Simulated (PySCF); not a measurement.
# How long does PBE0 take for C3HClF2O?

C3HClF2O (SMILES O=C=CC(F)(F)Cl) has 8 atoms, and is taken here as neutral and with spin multiplicity 1. An NMR calculation at the PBE0/pcSseg-1 level (131 basis functions) took 11 s in PySCF, on 1 thread of an Arm Neoverse V1. Every run below took under a minute.

Neighbour distances include: C–Cl 1.81 Å, C–F 1.34 Å, C–O 1.15 Å, C–C 1.30 to 1.48 Å. NMR calculations, run with PySCF 2.14.0 (with in-house routines). Settings: density fitting. Each one ran with 1 thread of an Arm Neoverse V1.
- LDA (pcSseg-0, 69 functions): 4.9 s; mean C shielding 55.5 ppm, mean H shielding 29.12 ppm, HOMO–LUMO gap 3.39 eV
- PBE0 (pcSseg-1, 131 functions; also fields on a grid): 11 s; mean C shielding 62.5 ppm, mean H shielding 27.61 ppm, HOMO–LUMO gap 5.90 eV
- mPW1PW91 (6-31G*, 104 functions; continuum solvent, dichloromethane): 7.7 s; mean C shielding 80.5 ppm, mean H shielding 28.35 ppm, HOMO–LUMO gap 5.98 eV

No ratio to LDA/pcSseg-0 is drawn for PBE0/pcSseg-1 or mPW1PW91/6-31G*, since the runs differ in settings.

Times are wall-clock times, each measured once on a shared host, where other jobs can slow it. Results belong to these settings; their convergence is not shown here.
